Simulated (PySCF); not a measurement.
# How long does CCSD(T) take for PH3S?

PH3S has 5 atoms, and is taken here with a charge of +1 and with spin multiplicity 2. A run at the CCSD(T)/STO-6G level (21 basis functions) needed 1.6 s in PySCF, on 1 thread of an Intel Xeon Platinum 8259CL (Cascade Lake). Every run below took under a minute.

Neighbour distances: P–S 1.91 Å, P–H 1.39 Å. Single points, run with PySCF 2.14.0. Settings: STO-6G (21 functions); unrestricted. Each run used 1 thread of an Intel Xeon Platinum 8259CL (Cascade Lake).

| Method | Energy (hartree) | Correlation energy (hartree) | Wall time | Notes |
| --- | --- | --- | --- | --- |
| PBE | −738.08537 | – | 16 s |  |
| r²SCAN | −738.41732 | – | 13 s |  |
| B3LYP | −738.44919 | – | 9.6 s |  |
| M06-2X | −738.36434 | – | 14 s |  |
| PBE0 | −738.18474 | – | 8.1 s |  |
| B2PLYP | −738.12160 | – | 9.0 s | 10 frozen orbitals |
| MP2 | −737.27827 | −0.05458 | 1.3 s | 10 frozen orbitals |
| CISD | −737.29959 | −0.07590 | 1.9 s | 10 frozen orbitals |
| CCSD(T) | −737.30322 | −0.07953 | 1.6 s | 10 frozen orbitals |

At the same numerical settings on the same kind of machine, r²SCAN took about 0.78 times as long as PBE, PBE0 about 0.50 times and B2PLYP about 0.56 times. A ratio under one can come from fewer iterations or a quieter host. No ratio to PBE is drawn for MP2, CISD or CCSD(T), because of a very short run. MP2 gives 69 % of the correlation energy of CCSD(T).

The CCSD(T) run was launched with `OMP_NUM_THREADS=1 python calc.py`.

Each time is the wall time of a single run on a shared host, where other jobs can slow it. Results belong to these settings; their convergence is not shown here.
